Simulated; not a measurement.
# C28H30Si2: results and run times by method

C28H30Si2 has 60 atoms, and is taken here with a charge of +1 and with spin multiplicity 2. A run at the PBE0-D4/def2-TZVP level (1122 basis functions) took 63 s, on one NVIDIA H100 GPU and 2 threads of an AMD EPYC 7R13 (Zen 3). Every run below took under five minutes.

Neighbour distances: Si–C 1.85 to 1.89 Å, C–C 1.24 to 1.48 Å, C–H 1.10 to 1.11 Å. Single points, run with an electronic-structure code. Settings: def2-TZVP (1122 functions); unrestricted; no search from other starts; density fitting. Each one ran with one NVIDIA H100 GPU and 2 threads of an AMD EPYC 7R13 (Zen 3).

| Method | Energy (hartree) | Wall time | Notes |
| --- | --- | --- | --- |
| LDA | −1651.82273 | 20 s | started from an earlier run |
| PBE-D4 | −1662.52963 | 35 s | started from an earlier run |
| PBE0-D4 | −1662.67717 | 63 s |  |

No ratio to PBE-D4 is drawn for PBE0-D4, since the runs differ in settings.

The PBE0-D4 run was launched with `dft run in.yaml --threads 2 --pin off --events-out ev --progress --plain --max-ram 32768MiB --backend cuda --devices 0, --max-vram 18GiB`.

Each time is the wall time of a single run on a shared host, where other jobs can slow it. Other jobs may have used the GPU too. The times of the program are those of a development build of December 2026. Results belong to these settings; their convergence is not shown here.
